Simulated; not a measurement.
# AlSiH3Se at 6 levels of theory: results, times and hardware

AlSiH3Se has 6 atoms, and is taken here as neutral and with spin multiplicity 1. A run at the CCSD(T)/def2-TZVPP level (174 basis functions) finished in 56 s, on 2 threads of an Arm Neoverse V1. Every run below took under a minute.

Neighbour distances include: Si–Se 2.30 Å, Al–Se 2.35 Å, Al–Si 2.41 Å, Al–H 1.58 Å. No bond of normal length joins AlSiHSe and H2, which come within 2.28 Å. Single points, run with an electronic-structure code. Settings: def2-TZVPP (174 functions). Each one ran with 2 threads of an Arm Neoverse V1.
- PBE-D4: 2.6 s; energy −2934.63458 hartree
- r²SCAN-D4: 6.5 s; energy −2935.20722 hartree
- B3LYP-D4: 4.1 s; energy −2935.36206 hartree
- PBE0-D4: 5.5 s; energy −2934.75645 hartree, HOMO–LUMO gap 2.94 eV
- ωB97M-V: 16 s; energy −2935.09312 hartree
- CCSD(T) (19 frozen orbitals): 56 s; energy −2932.95066 hartree, correlation energy −0.52616 hartree

At the same numerical settings on the same kind of machine, r²SCAN-D4 took about 2.5 times as long as PBE-D4, ωB97M-V about 6.1 times and CCSD(T) about 21 times.

The CCSD(T) run was launched with `dft run in.yaml --threads 2 --pin off --events-out ev --progress --plain --max-ram 4352MiB`.

Times are wall-clock times, each measured once on a host shared with other jobs, which makes it rough. The program was a development build of December 2026, and later builds may differ in speed. Unless noted, its times include a search for a lower state from other starts. The results hold for the settings shown, and need not be converged.
